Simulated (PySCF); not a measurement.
# What BLYP and PBE0 cost for C7H11N

C7H11N (SMILES C=CCN1CC=CC1) has 19 atoms, and is taken here as neutral and with spin multiplicity 1. A TDDFT calculation at the PBE0/def2-SVPD level (248 basis functions) needed 42 s in PySCF, on 1 thread of an Arm Neoverse V1. Every run below took under a minute.

Neighbour distances: C–N 1.45 to 1.46 Å, C–C 1.32 to 1.50 Å, C–H 1.08 to 1.11 Å. TDDFT calculations with polarisability, computed with PySCF 2.14.0 (with in-house routines). Settings: density fitting. Each run used 1 thread of an Arm Neoverse V1.
- BLYP (6-31G, 94 functions; 3 singlets and 5 triplets; continuum solvent, chloroform): 12 s; lowest singlet excitation 4.05 eV, HOMO–LUMO gap 4.00 eV
- PBE0 (def2-SVPD, 248 functions; 6 singlets and 2 triplets): 42 s; lowest singlet excitation 5.04 eV, HOMO–LUMO gap 6.23 eV

No cost ratio is given, since the runs differ in settings.

Times are wall-clock times, each measured once on a host shared with other jobs, which makes it rough. Results belong to these settings; their convergence is not shown here.
